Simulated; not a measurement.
# TaPt3 at 2 levels of theory: results, times and hardware

The system is a crystal of composition TaPt3. A run at the r²SCAN level (8 atoms, 8×6×8 k mesh) finished in 3.6 min, on 2 threads of an Arm Neoverse N1.

Cell: 8 atoms, space group Pmmn, edges of 4.560, 5.538 and 4.874 Å, angles of 90°, 15.39 Å³ per atom. Single points with forces, stress, Bader charges and fields on a grid, computed with an electronic-structure code. Settings: plane waves to 500 eV with PAW; an 8×6×8 k mesh; no spin polarisation. Each one ran with 2 threads of an Arm Neoverse N1.

| Method | Gap (eV) | Pressure (GPa) | Largest force (eV/Å) | Wall time |
| --- | --- | --- | --- | --- |
| PBE | none | 9.8 | 0.715 | 2.4 min |
| r²SCAN | none | 4.0 | 0.728 | 3.6 min |

No ratio is drawn from the two times, since the runs differ in settings. The forces show that the atoms are well away from equilibrium.

The r²SCAN run was launched with `dft run input.yaml --threads 2 --pin off --max-ram 4096MiB --backend cpu --events-out ev --progress --plain --runs-dir out`.

Times are wall-clock times, each measured once on a host shared with other jobs, which makes it rough. The program was a development build of December 2026, and later builds may differ in speed. The results hold for the settings shown, and need not be converged.
